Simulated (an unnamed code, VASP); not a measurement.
# The cost of calculations on K3AsF6

The system is a crystal of composition K3AsF6. A relaxation of cell and atoms at the r²SCAN+rVV10 level (10 atoms, 4×4×4 k mesh) finished in 43 s in the unnamed code, on 4 threads of an Arm Neoverse V1.

Starting cell: 10 atoms, space group R-3, edges of 6.234 Å, angles of 61.9°, 17.85 Å³ per atom. Relaxation of cell and atoms, computed with the unnamed code. Settings: plane waves to 500 eV with PAW; a 4×4×4 k mesh; no spin polarisation. r²SCAN+rVV10 took 43 s on 4 threads of an Arm Neoverse V1. Result: relaxed volume 17.36 Å³/atom, gap 4.96 eV.

The cell is the same as at the start above. Single point with forces and stress, run with VASP 6.6.1. Settings: plane waves to 600 eV with PAW (As, F, K_sv); a 4×4×4 k mesh; no spin polarisation; PBEsol. Result: gap 4.54 eV, pressure −0.1 GPa, largest force 0.013 eV/Å.

The r²SCAN+rVV10 run was launched with `dft run input.yaml --threads 4 --pin off --max-ram 4608MiB --backend cpu --events-out ev --progress --plain --runs-dir out`.

Each time is the wall time of a single run on a shared host, where other jobs can slow it. The unnamed code was a development build of December 2026, and later builds may differ in speed. Gaps are read on the k mesh, which can miss the band edges. Results belong to these settings; their convergence is not shown here.
